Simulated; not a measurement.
C4H7FGe: results and run times by method

C4H7FGe (SMILES FC1=[CH][GeH2][CH2]C1) has 13 atoms, and is taken here as neutral and with spin multiplicity 1. A run at the CCSD(T)/def2-SVP level (137 basis functions) finished in 23 s, on 4 threads of an Arm Neoverse V2. Every run below took under a minute.

Neighbour distances include: Ge–C 1.93 to 1.98 Å, C–F 1.33 Å, C–C 1.34 to 1.54 Å, Ge–H 1.54 Å. Single points, computed with an electronic-structure code. Each run used 4 threads of an Arm Neoverse V2.

Method   Basis                       Energy (hartree)  Correlation energy (hartree)  Wall time  Notes
MP2      def2-TZVPP (301 functions)  −2331.58924       −1.15975                      6.3 s      14 frozen orbitals
CCSD(T)  def2-SVP (137 functions)    −2330.89476       −1.02628                      23 s       14 frozen orbitals

No cost ratio is given, since the runs differ in settings.

Another geometry was used too. Neighbour distances include: Ge–C 1.93 to 1.99 Å, C–F 1.35 Å, C–C 1.32 to 1.53 Å, Ge–H 1.50 to 1.51 Å. Single point, run with an electronic-structure code. Settings: def2-SVP (137 functions); no search from other starts. r²SCAN-D4 took 1.7 s on 4 threads of an Arm Neoverse V2. Result: energy −2332.86415 hartree.

The CCSD(T)/def2-SVP run was launched with:
    dft run input.yaml --threads 4 --pin off --max-ram 7830MiB --events-out events.jsonl --progress --plain --runs-dir runs

Each time is the wall time of a single run on a shared host, where other jobs can slow it. The program was a development build of December 2026, and later builds may differ in speed. Unless noted, its times include a search for a lower state from other starts. Results belong to these settings; their convergence is not shown here.
